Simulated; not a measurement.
How long does r²SCAN take for C2H3Sb?

C2H3Sb (SMILES [CH]1=[Sb][CH2]1) has 6 atoms, and is taken here as neutral and with spin multiplicity 1. A run at the r²SCAN-D4/def2-SVP level (69 basis functions) needed 0.88 s, on 1 thread of an Intel Xeon 6975P-C (Granite Rapids). Every run below took under ten seconds.

Neighbour distances: C–Sb 2.00 to 2.28 Å, C–C 1.43 Å, C–H 1.07 to 1.09 Å. Single points, run with an electronic-structure code. Each run used 1 thread of an Intel Xeon 6975P-C (Granite Rapids).

Method     Basis                    Energy (hartree)  HOMO–LUMO gap (eV)  Wall time  Notes
r²SCAN-D4  def2-SVP (69 functions)  −318.14996        1.85                0.88 s     no search from other starts; core potential
HF         STO-3G (40 functions)    −6327.77492       –                   0.26 s

No ratio is drawn from the two times, since the runs differ in settings.

The r²SCAN-D4/def2-SVP run was launched with:
    dft run input.yaml --threads 1 --pin off --max-ram 2610MiB --events-out events.jsonl --progress --plain --runs-dir runs

Each time is the wall time of a single run on a host shared with other jobs, which makes it rough. The times of the program are those of a development build of December 2026. Unless noted, its times include a search for a lower state from other starts. Results belong to these settings; their convergence is not shown here.
